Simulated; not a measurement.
# What PBE and r²SCAN cost for TaAl3

The system is a crystal of composition TaAl3. A relaxation of cell and atoms at the r²SCAN level (4 atoms, 6×6×4 k mesh) needed 18 s, on 1 thread of an Intel Xeon 6975P-C (Granite Rapids). Every run below took under a minute.

Starting cell: 4 atoms, space group P6/mmm, edges of 4.133, 4.133 and 4.362 Å, angles of 90°, 90° and 120°, 16.13 Å³ per atom. Relaxations of cell and atoms, run with an electronic-structure code. Settings: a 6×6×4 k mesh; no spin polarisation.

| Method | Basis | Relaxed volume (Å³/atom) | Gap (eV) | Wall time | Hardware |
| --- | --- | --- | --- | --- | --- |
| PBE | PAW, 420 eV | 24.83 | none | 5.1 s | 1 thread, AMD EPYC 9B45 (Zen 5) |
| r²SCAN | PAW, 500 eV | 24.50 | none | 18 s | 1 thread, Intel Xeon 6975P-C (Granite Rapids) |

No ratio is drawn from the two times, since the runs differ in hardware and settings.

The r²SCAN run was launched with `dft run input.yaml --threads 1 --pin off --max-ram 3072MiB --backend cpu --events-out ev --progress --plain --runs-dir out`.

Times are wall-clock times, each measured once on a host shared with other jobs, which makes it rough. The times of the program are those of a development build of December 2026. The results hold for the settings shown, and need not be converged.
